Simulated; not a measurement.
# What PBE and CCSD(T) cost for NaSiNH3

NaSiNH3 has 6 atoms, and is taken here as neutral and with spin multiplicity 2. A run at the CCSD(T)/def2-TZVPP level (147 basis functions) finished in 74 s, on 2 threads of an Arm Neoverse V2.

Neighbour distances include: Na–Si 2.70 Å, Si–N 1.86 Å, Na–N 2.35 Å, Si–H 1.56 Å. Single points, computed with an electronic-structure code. Settings: def2-TZVPP (147 functions); unrestricted. Each one ran with 2 threads of an Arm Neoverse V2.

| Method | Energy (hartree) | Correlation energy (hartree) | Wall time | Notes |
| --- | --- | --- | --- | --- |
| PBE-D4 | −508.02690 | – | 3.4 s |  |
| r²SCAN-D4 | −508.26834 | – | 7.5 s |  |
| B3LYP-D4 | −508.39941 | – | 5.5 s |  |
| PBE0-D4 | −508.06937 | – | 4.7 s |  |
| ωB97M-V | −508.29065 | – | 18 s |  |
| CCSD(T) | −507.54653 | −0.54890 | 74 s | 7 frozen orbitals |

No ratio to PBE-D4 is drawn for the higher levels, because of different settings or searches for a lower state.

The CCSD(T) run was launched with `dft run in.yaml --threads 2 --pin off --events-out ev --progress --plain --max-ram 4352MiB`.

Each time is the wall time of a single run on a host shared with other jobs, which makes it rough. The program was a development build of December 2026, and later builds may differ in speed. Unless noted, its times include a search for a lower state from other starts. Results belong to these settings; their convergence is not shown here.
